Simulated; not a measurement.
# The cost of calculations on C5H5ClF6OsP2

C5H5ClF6OsP2 has 20 atoms, and is taken here as neutral and with spin multiplicity 3, which need not be its ground state. A run at the MP2/def2-SVP level (265 basis functions) needed 45 s, on 6 threads of an Intel Xeon at 2.5 GHz, building on an earlier run. Every run below took under a minute.

Neighbour distances include: Os–Cl 2.41 Å, Os–P 2.21 Å, Os–C 2.19 to 2.69 Å, P–F 1.60 to 1.62 Å. Single points, run with an electronic-structure code. Settings: def2-SVP (265 functions); unrestricted; no search from other starts; core potential; started from an earlier run. Each one ran with 6 threads of an Intel Xeon at 2.5 GHz.

| Method | Energy (hartree) | Correlation energy (hartree) | Wall time | Notes |
| --- | --- | --- | --- | --- |
| PBE-D4 | −2024.24198 | – | 15 s |  |
| r²SCAN-D4 | −2025.08192 | – | 35 s |  |
| PBE0-D4 | −2024.26864 | – | 18 s |  |
| MP2 | −2021.46168 | −2.59977 | 45 s | 26 frozen orbitals |

No ratio to PBE-D4 is drawn for r²SCAN-D4, PBE0-D4 or MP2, because of a start from an earlier run.

The MP2 run was launched with `dft run in.yaml --threads 6 --pin off --events-out ev --progress --plain --max-ram 7833MiB`.

Times are wall-clock times, each measured once on a host shared with other jobs, which makes it rough. The program was a development build of December 2026, and later builds may differ in speed. Results belong to these settings; their convergence is not shown here.
